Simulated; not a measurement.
Timings for C6H12Cl4Si4: HF and r²SCAN

C6H12Cl4Si4 (SMILES Cl[SiH]1C[Si]2(Cl)C[SiH]3CC1[Si](Cl)(Cl)C2C3) has 26 atoms, and is taken here as neutral and with spin multiplicity 1. A run at the r²SCAN-D4/def2-SVP level (288 basis functions) took 2.8 s, on 8 threads of an Intel Xeon 6975P-C (Granite Rapids). Every run below took under ten seconds.

Neighbour distances include: Si–Cl 2.03 to 2.04 Å, Si–C 1.90 to 1.93 Å, C–C 1.54 to 1.55 Å, Si–H 1.47 Å. Single points, run with an electronic-structure code. Hardware for each run: 8 threads of an Intel Xeon 6975P-C (Granite Rapids).

Method     Basis                     Energy (hartree)  HOMO–LUMO gap (eV)  Wall time  Notes
r²SCAN-D4  def2-SVP (288 functions)  −3233.50344       6.43                2.8 s      no search from other starts
HF         STO-3G (114 functions)    −3192.60639       –                   0.60 s

No cost ratio is given, since the runs differ in settings.

The r²SCAN-D4/def2-SVP run was launched with:
    dft run input.yaml --threads 8 --pin off --max-ram 13920MiB --events-out events.jsonl --progress --plain --runs-dir runs

Times are wall-clock times, each measured once on a host shared with other jobs, which makes it rough. The times of the program are those of a development build of December 2026. Unless noted, its times include a search for a lower state from other starts. Results belong to these settings; their convergence is not shown here.
